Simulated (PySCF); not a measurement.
# The cost of calculations on C7H4FNO

C7H4FNO (SMILES Fc1cc2ccncc2o1) has 14 atoms, and is taken here as neutral and with spin multiplicity 1. A TDDFT calculation at the PBE0/def2-SVPD level (238 basis functions) needed 78 s in PySCF, on 1 thread of an Arm Neoverse N1. Every run below took under five minutes.

Neighbour distances include: C–F 1.32 Å, C–O 1.34 to 1.36 Å, C–N 1.32 to 1.33 Å, C–C 1.35 to 1.43 Å. TDDFT calculations with polarisability, run with PySCF 2.14.0 (with in-house routines). Settings: density fitting. Hardware for each run: 1 thread of an Arm Neoverse N1.

| Method | Basis | Lowest singlet excitation (eV) | HOMO–LUMO gap (eV) | Wall time | Notes |
| --- | --- | --- | --- | --- | --- |
| LDA | pcseg-1 (160 functions) | 4.04 | 3.84 | 31 s | 6 singlets and 5 triplets; Tamm–Dancoff |
| PBE0 | def2-SVPD (238 functions) | 4.85 | 6.12 | 78 s | 6 singlets and 2 triplets |

No cost ratio is given, since the runs differ in settings.

Times are wall-clock times, each measured once on a host shared with other jobs, which makes it rough. The results hold for the settings shown, and need not be converged.
